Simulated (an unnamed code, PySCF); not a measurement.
# C4H3NO3 at 3 levels of theory: results, times and hardware

C4H3NO3 (SMILES C=Nc1coc(=O)o1) has 11 atoms, and is taken here as neutral and with spin multiplicity 1.

Neighbour distances: C–O 1.18 to 1.40 Å, C–N 1.27 to 1.35 Å, C–C 1.35 Å, C–H 1.07 to 1.09 Å. Single points, computed with the unnamed code. Hardware for each run: 2 threads of an Intel Xeon at 2.7 GHz.

| Method | Basis | Energy (hartree) | Wall time | Notes |
| --- | --- | --- | --- | --- |
| r²SCAN-D4 | def2-SVP (127 functions) | −434.07154 | 2.4 s | no search from other starts |
| HF | STO-3G (43 functions) | −426.56608 | 0.33 s |  |

No ratio is drawn from the two times, since the runs differ in settings.

Another geometry was used too. Neighbour distances: C–O 1.19 to 1.40 Å, C–N 1.27 to 1.35 Å, C–C 1.35 Å, C–H 1.07 to 1.09 Å. TDDFT calculation with polarisability and fields on a grid, run with PySCF 2.14.0 (with in-house routines). Settings: def2-SVPD (193 functions); density fitting; PBE0 (6 singlets and 2 triplets). Result: lowest singlet excitation 4.70 eV, HOMO–LUMO gap 5.23 eV.

The r²SCAN-D4/def2-SVP run was launched with `dft run input.yaml --threads 2 --pin off --max-ram 4350MiB --events-out events.jsonl --progress --plain --runs-dir runs`.

Times are wall-clock times, each measured once on a shared host, where other jobs can slow it. The times of the unnamed code are those of a development build of December 2026. Unless noted, its times include a search for a lower state from other starts. Results belong to these settings; their convergence is not shown here.
